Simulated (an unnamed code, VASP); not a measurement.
# Ga8Al8P16 at 3 levels of theory: results, times and hardware

The system is an interface cell of composition Ga8Al8P16. A run at the HSE06 level (32 atoms, 4×3×1 k mesh) finished in 32 s in the unnamed code, on one NVIDIA H100 GPU and 4 threads of an AMD EPYC 7R13 (Zen 3).

Cell: 32 atoms, edges of 3.868, 5.470 and 30.808 Å, angles of 90°. Single points with forces, populations and analysis of states, computed with the unnamed code. Settings: a 4×3×1 k mesh; no spin polarisation. Hardware for each run: one NVIDIA H100 GPU and 4 threads of an AMD EPYC 7R13 (Zen 3).

| Method | Basis | Gap (eV) | Largest force (eV/Å) | Wall time |
| --- | --- | --- | --- | --- |
| r²SCAN | PAW, 500 eV | 1.60 | 0.038 | 7.9 s |
| HSE06 | PAW, 420 eV | 1.98 | 0.078 | 32 s |

No ratio is drawn from the two times, since the runs differ in settings.

Another structure of this composition: 32 atoms, edges of 3.827, 5.413 and 30.629 Å, angles of 90°. Single point with forces and stress, computed with VASP 6.6.1. Settings: plane waves to 400 eV with PAW (Al, Ga_d, P); an 8×6×1 k mesh; no spin polarisation. LDA result: gap 1.12 eV.

The HSE06 run was launched with `dft run in.yaml --threads 4 --pin off --max-ram 38950MiB --runs-dir r --events-out ev --progress --plain --backend cuda --devices 0, --max-vram 37GiB`.

Times are wall-clock times, each measured once on a shared host, where other jobs can slow it. Other jobs may have used the GPU too. The times of the unnamed code are those of a development build of December 2026. Gaps lie between the cell's highest filled and lowest empty level on the k mesh. The results hold for the settings shown, and need not be converged.
